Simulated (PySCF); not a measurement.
# How long does PBE0 take for C8H7FO2?

C8H7FO2 (SMILES O=C(O)Cc1cccc(F)c1) has 18 atoms, and is taken here as neutral and with spin multiplicity 1. An NMR calculation at the PBE0/pcSseg-1 level (222 basis functions) finished in 47 s in PySCF, on 1 thread of an Intel Xeon Platinum 8488C (Sapphire Rapids).

Neighbour distances include: C–F 1.33 Å, C–O 1.20 to 1.34 Å, C–C 1.39 to 1.51 Å, O–H 0.97 Å. NMR calculations, computed with PySCF 2.14.0 (with in-house routines). Settings: pcSseg-1 (222 functions); density fitting. Each run used 1 thread of an Intel Xeon Platinum 8488C (Sapphire Rapids).

| Method | Mean C shielding (ppm) | Mean H shielding (ppm) | HOMO–LUMO gap (eV) | Wall time | Notes |
| --- | --- | --- | --- | --- | --- |
| PBE0 | 54.3 | 24.97 | 6.55 | 47 s | continuum solvent, dimethylsulfoxide |
| WP04 | 41.8 | 25.50 | 5.56 | 46 s | continuum solvent, chloroform |
| ωB97X-D | 53.4 | 25.17 | 10.04 | 56 s | continuum solvent, chloroform |

No ratio to PBE0 is drawn for WP04 or ωB97X-D, since the runs differ in settings.

Times are wall-clock times, each measured once on a host shared with other jobs, which makes it rough. The results hold for the settings shown, and need not be converged.
